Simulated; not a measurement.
# Zr33O64: results and run times by method

The system is a supercell of composition Zr33O64 with a charge of +4 per cell. A run at the HSE06 level (97 atoms, 1×1×1 shifted k mesh) needed 52 s, on one NVIDIA GB300 GPU and 8 threads of an Arm Neoverse V2. Every run below took under a minute.

Cell: 97 atoms, edges of 10.256, 10.423 and 10.590 Å, angles of 90°, 99.6° and 90°, 11.51 Å³ per atom. Single point with forces, populations and analysis of states, run with an electronic-structure code. Settings: plane waves to 420 eV with PAW; a 1×1×1 shifted k mesh; no spin polarisation; symmetry off. HSE06 took 52 s on one NVIDIA GB300 GPU and 8 threads of an Arm Neoverse V2. Result: gap 4.29 eV, largest force 0.329 eV/Å.

Starting cell: 97 atoms, edges of 10.256, 10.423 and 10.590 Å, angles of 90°, 99.6° and 90°, 11.51 Å³ per atom. Its atoms' positions may differ from those above. Relaxation of the atoms, computed with an electronic-structure code. Further output: populations. Settings: plane waves to 420 eV with PAW; a 1×1×1 shifted k mesh; no spin polarisation; symmetry off. PBEsol took 11 s on one NVIDIA GB300 GPU and 8 threads of an Arm Neoverse V2. Result: gap 2.83 eV.

The HSE06 run was launched with `dft run in.yaml --threads 8 --pin off --max-ram 118750MiB --runs-dir r --events-out ev --progress --plain --backend cuda --devices 0,`.

Each time is the wall time of a single run on a shared host, where other jobs can slow it. Other jobs may have used the GPU too. The times of the program are those of a development build of December 2026. Gaps lie between the cell's highest filled and lowest empty level on the k mesh. Results belong to these settings; their convergence is not shown here.
